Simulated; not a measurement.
# C5H5GeNO: results and run times by method

C5H5GeNO (SMILES C#[C][GeH2][c]1ncco1) has 13 atoms, and is taken here as neutral and with spin multiplicity 1. A run at the r²SCAN-D4/def2-SVP level (155 basis functions) needed 2.4 s, on 4 threads of an Arm Neoverse V1. Every run below took under ten seconds.

Neighbour distances include: Ge–C 1.90 to 1.93 Å, C–O 1.34 to 1.35 Å, C–N 1.30 to 1.36 Å, C–C 1.20 to 1.36 Å. Single points, run with an electronic-structure code. Each one ran with 4 threads of an Arm Neoverse V1.
- r²SCAN-D4 (def2-SVP, 155 functions; no search from other starts): 2.4 s; energy −2399.73434 hartree
- HF (STO-3G, 58 functions): 0.30 s; energy −2369.20838 hartree

No ratio is drawn from the two times, since the runs differ in settings.

The r²SCAN-D4/def2-SVP run was launched with `dft run input.yaml --threads 4 --pin off --max-ram 7830MiB --events-out events.jsonl --progress --plain --runs-dir runs`.

Times are wall-clock times, each measured once on a shared host, where other jobs can slow it. The program was a development build of December 2026, and later builds may differ in speed. Unless noted, its times include a search for a lower state from other starts. Results belong to these settings; their convergence is not shown here.
